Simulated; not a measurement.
# Timings for Si2H6O3: BLYP, CCSD(T) and more

Si2H6O3 (SMILES O[SiH2][SiH](O)O) has 11 atoms, and is taken here as neutral and with spin multiplicity 1. A run at the CCSD(T)/def2-TZVPP level (261 basis functions) took 3.1 min, on 4 threads of an Arm Neoverse V2.

Neighbour distances: Si–Si 2.35 Å, Si–O 1.65 to 1.66 Å, Si–H 1.49 Å, O–H 0.96 Å. Single points, run with an electronic-structure code. Hardware for each run: 4 threads of an Arm Neoverse V2.

| Method | Basis | Energy (hartree) | Correlation energy (hartree) | HOMO–LUMO gap (eV) | Dipole (D) | Wall time | Notes |
| --- | --- | --- | --- | --- | --- | --- | --- |
| BLYP-D4 | def2-TZVPP (261 functions) | −808.50151 | – | 5.17 | – | 2.2 s |  |
| revPBE-D4 | def2-TZVPP (261 functions) | −808.35065 | – | 5.21 | – | 2.2 s |  |
| B97M-V | def2-TZVPP (261 functions) | −808.31250 | – | 5.65 | – | 11 s |  |
| r²SCAN-D4 | def2-TZVPP (261 functions) | −808.37123 | – | 5.78 | 2.13 | 5.5 s | also forces |
| HSE06-D4 | def2-TZVPP (261 functions) | −808.02700 | – | 6.49 | – | 3.6 s |  |
| LC-ωPBE | def2-TZVPP (261 functions) | −808.22204 | – | 12.08 | – | 2.7 s |  |
| PBE0-D4 | def2-TZVPP (261 functions) | −808.05087 | – | 7.26 | – | 3.3 s |  |
| B2PLYP | def2-TZVPP (261 functions) | −808.14772 | – | – | – | 5.5 s | 13 frozen orbitals |
| MP2 | def2-QZVPP (491 functions) | −807.29875 | −1.04551 | – | – | 23 s | 13 frozen orbitals |
| RPA@PBE | def2-TZVPP (261 functions) | −807.70784 | −1.55486 | – | – | 6.0 s | 13 frozen orbitals |
| CCSD(T) | def2-TZVPP (261 functions) | −807.25915 | −1.03567 | – | – | 3.1 min | 13 frozen orbitals |

On like hardware and at like settings, B2PLYP/def2-TZVPP took about 2.5 times as long as BLYP-D4/def2-TZVPP, RPA@PBE/def2-TZVPP about 2.7 times and CCSD(T)/def2-TZVPP about 85 times. No ratio to BLYP-D4/def2-TZVPP is drawn for r²SCAN-D4/def2-TZVPP or MP2/def2-QZVPP, since the runs differ in settings.

The CCSD(T)/def2-TZVPP run was launched with `dft run in.yaml --threads 4 --pin off --events-out ev --progress --plain --max-ram 10444MiB`.

Times are wall-clock times, each measured once on a shared host, where other jobs can slow it. The program was a development build of December 2026, and later builds may differ in speed. Unless noted, its times include a search for a lower state from other starts. Results belong to these settings; their convergence is not shown here.
